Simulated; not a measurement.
CH4BClOS at 8 levels of theory: results, times and hardware

CH4BClOS (SMILES CSB(O)Cl) has 9 atoms, and is taken here as neutral and with spin multiplicity 1. A run at the CCSD(T)/def2-TZVPP level (233 basis functions) finished in 1.7 min, on 4 threads of an Arm Neoverse V1. Every run below took under five minutes.

Neighbour distances include: C–S 1.81 Å, B–Cl 1.77 Å, B–S 1.79 Å, B–O 1.35 Å. Single points, run with an electronic-structure code. Each one ran with 4 threads of an Arm Neoverse V1.

Method     Basis                       Energy (hartree)  Correlation energy (hartree)  HOMO–LUMO gap (eV)  Dipole (D)  Wall time  Notes
PBE-D4     def2-TZVPP (233 functions)  −998.66682        –                             5.24                2.07        2.2 s      also forces
r²SCAN-D4  def2-TZVPP (233 functions)  −999.06229        –                             5.81                2.17        4.4 s      also forces
B3LYP-D4   def2-TZVPP (233 functions)  −999.24400        –                             6.96                2.05        4.2 s      also forces
PBE0-D4    def2-TZVPP (233 functions)  −998.74746        –                             7.40                –           2.9 s
ωB97X-V    def2-TZVPP (233 functions)  −999.02254        –                             11.95               –           7.0 s
B2PLYP     def2-TZVPP (233 functions)  −998.82653        –                             –                   –           4.5 s      13 frozen orbitals
MP2        def2-QZVPP (431 functions)  −997.96774        −0.94876                      –                   –           17 s       13 frozen orbitals
CCSD(T)    def2-TZVPP (233 functions)  −997.94981        −0.96110                      –                   –           1.7 min    13 frozen orbitals

With matching settings and hardware, r²SCAN-D4/def2-TZVPP took about 2.0 times as long as PBE-D4/def2-TZVPP, and B3LYP-D4/def2-TZVPP about 1.9 times. No ratio to PBE-D4/def2-TZVPP is drawn for the other higher levels, since the runs differ in settings.

The CCSD(T)/def2-TZVPP run was launched with:
    dft run in.yaml --threads 4 --pin off --events-out ev --progress --plain --max-ram 10444MiB

Each time is the wall time of a single run on a host shared with other jobs, which makes it rough. The program was a development build of December 2026, and later builds may differ in speed. Unless noted, its times include a search for a lower state from other starts. The results hold for the settings shown, and need not be converged.
